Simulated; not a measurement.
# CHAlGa: results and run times by method

CHAlGa has 4 atoms, and is taken here as neutral and with spin multiplicity 2. A run at the CCSDT(Q)/cc-pVDZ level (64 basis functions) finished in 4.1 min, on 1 thread of an Arm Neoverse V1. Every run below took under five minutes.

Neighbour distances: Ga–C 2.00 Å, Al–C 1.96 Å, Ga–H 1.61 Å. Single points, run with an electronic-structure code. Settings: cc-pVDZ (64 functions). Each one ran with 1 thread of an Arm Neoverse V1.

| Method | Energy (hartree) | Correlation energy (hartree) | Wall time | Notes |
| --- | --- | --- | --- | --- |
| PBE | −2205.30727 | – | 19 s | unrestricted |
| revPBE | −2205.58858 | – | 35 s | unrestricted |
| r²SCAN | −2205.71740 | – | 79 s | unrestricted |
| HF | −2203.46056 | – | 15 s | unrestricted |
| B3LYP | −2205.85718 | – | 24 s | unrestricted |
| PBE0 | −2205.36662 | – | 41 s | unrestricted |
| ωB97M-V | −2205.64987 | – | 92 s | unrestricted |
| B2PLYP | −2205.20273 | – | 34 s | 20 frozen orbitals; unrestricted |
| RPA@PBE | −2203.79039 | −0.44104 | 27 s | 20 frozen orbitals; unrestricted |
| MRCISD+Q(9,9) | −2203.68733 | – | 42 s | frozen core; restricted open-shell |
| CCSD(T) | −2203.68343 | −0.22288 | 76 s | 20 frozen orbitals; unrestricted |
| CCSDT(Q) | −2203.68957 | −0.28075 | 4.1 min | 20 frozen orbitals; restricted open-shell |

No ratio to PBE is drawn for the higher levels, because of different settings or searches for a lower state. ⟨S²⟩ of the unrestricted determinant reaches 1.75, against 0.75 for a pure spin state. The T1 diagnostic reaches 0.067, so coupled cluster is less dependable here than usual.

The CCSDT(Q) run was launched with `dft run in.yaml --threads 1 --pin off --events-out ev --progress --plain --max-ram 2393MiB`.

Times are wall-clock times, each measured once on a host shared with other jobs, which makes it rough. The program was a development build of December 2026, and later builds may differ in speed. Unless noted, its times include a search for a lower state from other starts. The results hold for the settings shown, and need not be converged.
